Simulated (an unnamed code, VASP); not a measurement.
# SrMgF4: PBEsol and r²SCAN

The system is a crystal of composition SrMgF4. A relaxation of cell and atoms at the r²SCAN+rVV10 level (12 atoms, 6×6×4 k mesh) finished in 5.2 min in the unnamed code, on 4 threads of an Intel Xeon at 2.5 GHz (Skylake/Cascade Lake).

Starting cell: 12 atoms, space group Cmc2_1, edges of 7.503, 7.503 and 5.605 Å, angles of 90°, 90° and 149.6°, 13.29 Å³ per atom. Relaxation of cell and atoms, run with the unnamed code. Settings: plane waves to 500 eV with PAW; a 6×6×4 k mesh; no spin polarisation. r²SCAN+rVV10 took 5.2 min on 4 threads of an Intel Xeon at 2.5 GHz (Skylake/Cascade Lake). Result: relaxed volume 13.06 Å³/atom, gap 7.74 eV.

The cell is the same as at the start above. Single point with forces, stress and fields on a grid, run with VASP 6.6.1. Settings: plane waves to 600 eV with PAW (F, Mg, Sr_sv); a 6×6×4 k mesh; no spin polarisation; PBEsol. Result: gap 6.78 eV, pressure −0.2 GPa, largest force 0.053 eV/Å.

The r²SCAN+rVV10 run was launched with `dft run input.yaml --threads 4 --pin off --max-ram 4608MiB --backend cpu --events-out ev --progress --plain --runs-dir out`.

Times are wall-clock times, each measured once on a shared host, where other jobs can slow it. The unnamed code was a development build of December 2026, and later builds may differ in speed. Gaps are read on the k mesh, which can miss the band edges. Results belong to these settings; their convergence is not shown here.
